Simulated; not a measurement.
# CH5NSi: results and run times by method

CH5NSi (SMILES C[N-][SiH2]) has 8 atoms, and is taken here with a charge of −1 and with spin multiplicity 2. A run at the r²SCAN-D4/def2-SVPD level (104 basis functions) took 3.0 s, on 2 threads of an Arm Neoverse V1. Every run below took under ten seconds.

Neighbour distances: Si–N 1.65 Å, C–N 1.42 Å, Si–H 1.51 Å, C–H 1.11 to 1.12 Å. Single points, run with an electronic-structure code. Settings: unrestricted. Each run used 2 threads of an Arm Neoverse V1.
- r²SCAN-D4 (def2-SVPD, 104 functions; no search from other starts): 3.0 s; energy −385.06390 hartree
- HF (STO-3G, 24 functions): 0.10 s; energy −379.34785 hartree

No ratio is drawn from the two times, since the runs differ in settings.

The r²SCAN-D4/def2-SVPD run was launched with `dft run input.yaml --threads 2 --pin off --max-ram 4350MiB --events-out events.jsonl --progress --plain --runs-dir runs`.

Each time is the wall time of a single run on a shared host, where other jobs can slow it. The times of the program are those of a development build of December 2026. Unless noted, its times include a search for a lower state from other starts. Results belong to these settings; their convergence is not shown here.
